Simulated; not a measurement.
# Timings for CH3I: HF and r²SCAN

CH3I has 5 atoms, and is taken here as neutral and with spin multiplicity 1. A run at the r²SCAN-D4/def2-SVP level (55 basis functions) needed 1.5 s, on 1 thread of an Arm Neoverse V1.

Neighbour distances: C–I 1.98 Å, I–H 1.63 to 2.02 Å, C–H 1.09 Å. Single points, computed with an electronic-structure code. Each run used 1 thread of an Arm Neoverse V1.
- r²SCAN-D4 (def2-SVP, 55 functions; no search from other starts; core potential): 1.5 s; energy −337.34855 hartree
- HF (STO-3G, 35 functions): 0.94 s; energy −6889.27795 hartree

No cost ratio is given, since the runs differ in settings.

The r²SCAN-D4/def2-SVP run was launched with `dft run input.yaml --threads 1 --pin off --max-ram 2610MiB --events-out events.jsonl --progress --plain --runs-dir runs`.

Each time is the wall time of a single run on a host shared with other jobs, which makes it rough. The times of the program are those of a development build of December 2026. Unless noted, its times include a search for a lower state from other starts. The results hold for the settings shown, and need not be converged.
